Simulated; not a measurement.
What LDA and CCSD(T) cost for AlBSiH5F

AlBSiH5F (SMILES F[B]([AlH2])[SiH3]) has 9 atoms, and is taken here as neutral and with spin multiplicity 1. A run at the CCSD(T)/def2-TZVPP level (216 basis functions) took 74 s, on 2 threads of an Arm Neoverse V1. Every run below took under five minutes.

Neighbour distances include: B–Si 2.05 Å, Al–B 2.17 Å, B–F 1.33 Å, Si–H 1.49 Å. Single points, computed with an electronic-structure code. Each one ran with 2 threads of an Arm Neoverse V1.

Method        Basis                       Energy (hartree)  Correlation energy (hartree)  HOMO–LUMO gap (eV)  Dipole (D)  Wall time  Notes
LDA           def2-TZVPP (216 functions)  −656.49602        –                             2.57                –           1.5 s
BLYP-D4       def2-TZVPP (216 functions)  −659.66488        –                             2.76                –           2.8 s
B97M-V        def2-TZVPP (216 functions)  −659.52485        –                             3.04                –           13 s
r²SCAN-D4     def2-TZVPP (216 functions)  −659.56013        –                             3.11                0.06        6.0 s      also forces
CAM-B3LYP-D4  def2-TZVPP (216 functions)  −659.65258        –                             7.07                –           3.9 s
HSE06-D4      def2-TZVPP (216 functions)  −659.28830        –                             3.98                –           3.7 s
PBE0-D4       def2-TZVPP (216 functions)  −659.30773        –                             4.75                –           3.4 s
B2PLYP        def2-TZVPP (216 functions)  −659.35528        –                             –                   –           6.0 s      12 frozen orbitals
MP2           def2-QZVPP (404 functions)  −658.56664        −0.59263                      –                   –           22 s       12 frozen orbitals
RPA@PBE       def2-TZVPP (216 functions)  −658.87981        −0.98543                      –                   –           6.0 s      12 frozen orbitals
CCSD(T)       def2-TZVPP (216 functions)  −658.56956        −0.61718                      –                   –           74 s       12 frozen orbitals

On like hardware and at like settings, B2PLYP/def2-TZVPP took about 4.0 times as long as LDA/def2-TZVPP, RPA@PBE/def2-TZVPP about 4.0 times and CCSD(T)/def2-TZVPP about 49 times. No ratio to LDA/def2-TZVPP is drawn for r²SCAN-D4/def2-TZVPP or MP2/def2-QZVPP, since the runs differ in settings.

The CCSD(T)/def2-TZVPP run was launched with:
    dft run in.yaml --threads 2 --pin off --events-out ev --progress --plain --max-ram 4352MiB

Times are wall-clock times, each measured once on a host shared with other jobs, which makes it rough. The times of the program are those of a development build of December 2026. Unless noted, its times include a search for a lower state from other starts. Results belong to these settings; their convergence is not shown here.
